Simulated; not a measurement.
# How long does CCSD(T) take for CH4AlNSi?

CH4AlNSi has 8 atoms, and is taken here as neutral and with spin multiplicity 1. A run at the CCSD(T)/def2-TZVPP level (202 basis functions) took 51 s, on 2 threads of an Arm Neoverse V2. Every run below took under a minute.

Neighbour distances include: Al–Si 2.67 Å, Si–N 2.02 Å, Al–N 1.92 Å, Si–C 1.77 Å. Single points, computed with an electronic-structure code. Settings: def2-TZVPP (202 functions). Hardware for each run: 2 threads of an Arm Neoverse V2.

| Method | Energy (hartree) | Correlation energy (hartree) | HOMO–LUMO gap (eV) | Wall time | Notes |
| --- | --- | --- | --- | --- | --- |
| PBE-D4 | −626.83130 | – | – | 2.6 s |  |
| r²SCAN-D4 | −627.12069 | – | – | 5.5 s |  |
| B3LYP-D4 | −627.28549 | – | – | 2.9 s |  |
| PBE0-D4 | −626.88460 | – | 4.51 | 3.6 s |  |
| ωB97M-V | −627.15770 | – | – | 11 s |  |
| CCSD(T) | −626.15176 | −0.61899 | – | 51 s | 12 frozen orbitals |

With matching settings and hardware, r²SCAN-D4 took about 2.1 times as long as PBE-D4, ωB97M-V about 4.2 times and CCSD(T) about 20 times.

The CCSD(T) run was launched with `dft run in.yaml --threads 2 --pin off --events-out ev --progress --plain --max-ram 4352MiB`.

Times are wall-clock times, each measured once on a shared host, where other jobs can slow it. The program was a development build of December 2026, and later builds may differ in speed. Unless noted, its times include a search for a lower state from other starts. Results belong to these settings; their convergence is not shown here.
